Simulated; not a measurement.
# Timings for GeH2Cl: PBE, CCSDT(Q) and more

GeH2Cl has 4 atoms, and is taken here with a charge of +1 and with spin multiplicity 3, which need not be its ground state. A run at the CCSDT(Q)/cc-pVDZ level (55 basis functions) needed 61 s, on 1 thread of an Arm Neoverse V1. Every run below took under five minutes.

Neighbour distances: Ge–Cl 2.21 Å. No bond of normal length joins GeCl, H and H, which come within 0.81 Å. Single points, run with an electronic-structure code.

| Method | Basis | Energy (hartree) | Correlation energy (hartree) | Wall time | Hardware | Notes |
| --- | --- | --- | --- | --- | --- | --- |
| PBE | cc-pVDZ (55 functions) | −2537.44267 | – | 5.5 s | 1 thread, Arm Neoverse V1 | unrestricted |
| revPBE | cc-pVDZ (55 functions) | −2537.71109 | – | 4.9 s | 1 thread, Arm Neoverse V1 | unrestricted |
| r²SCAN | cc-pVDZ (55 functions) | −2537.90015 | – | 14 s | 1 thread, Arm Neoverse V1 | unrestricted; also forces |
| HF | cc-pVDZ (55 functions) | −2535.60366 | – | 2.6 s | 1 thread, Arm Neoverse V1 | unrestricted |
| B3LYP | cc-pVDZ (55 functions) | −2538.00814 | – | 5.0 s | 1 thread, Arm Neoverse V1 | unrestricted |
| PBE0 | cc-pVDZ (55 functions) | −2537.52860 | – | 4.5 s | 1 thread, Arm Neoverse V1 | unrestricted; also forces |
| ωB97M-V | cc-pVDZ (55 functions) | −2537.79355 | – | 19 s | 1 thread, Arm Neoverse V1 | unrestricted; also forces |
| B2PLYP | cc-pVDZ (55 functions) | −2537.37776 | – | 8.0 s | 1 thread, Arm Neoverse V1 | 19 frozen orbitals; unrestricted |
| RPA@PBE | cc-pVDZ (55 functions) | −2535.95050 | −0.38304 | 7.0 s | 1 thread, Arm Neoverse V1 | 19 frozen orbitals; unrestricted |
| SC-NEVPT2(2,4) | cc-pVDZ (55 functions) | −2535.80314 | – | 9.0 s | 1 thread, Arm Neoverse V1 | frozen core; restricted open-shell; also forces |
| CCSD(T) | cc-pVDZ (55 functions) | −2535.85806 | −0.25439 | 22 s | 1 thread, Arm Neoverse V1 | 14 frozen orbitals; unrestricted |
| CCSD(T) | cc-pVTZ (105 functions) | −2536.00956 | −0.31204 | 8.5 s | 1 × NVIDIA H100 + 2 threads, AMD EPYC 7R13 (Zen 3) | 19 frozen orbitals; unrestricted; also forces |
| CCSDT(Q) | cc-pVDZ (55 functions) | −2535.84306 | −0.23939 | 61 s | 1 thread, Arm Neoverse V1 | 19 frozen orbitals; unrestricted |

No ratio to PBE/cc-pVDZ is drawn for the higher levels, because of different hardware or settings or searches for a lower state.

The CCSDT(Q)/cc-pVDZ run was launched with `dft run in.yaml --threads 1 --pin off --events-out ev --progress --plain --max-ram 2393MiB`.

Times are wall-clock times, each measured once on a host shared with other jobs, which makes it rough. Other jobs may have used the GPU too. The program was a development build of December 2026, and later builds may differ in speed. Unless noted, its times include a search for a lower state from other starts. Results belong to these settings; their convergence is not shown here.
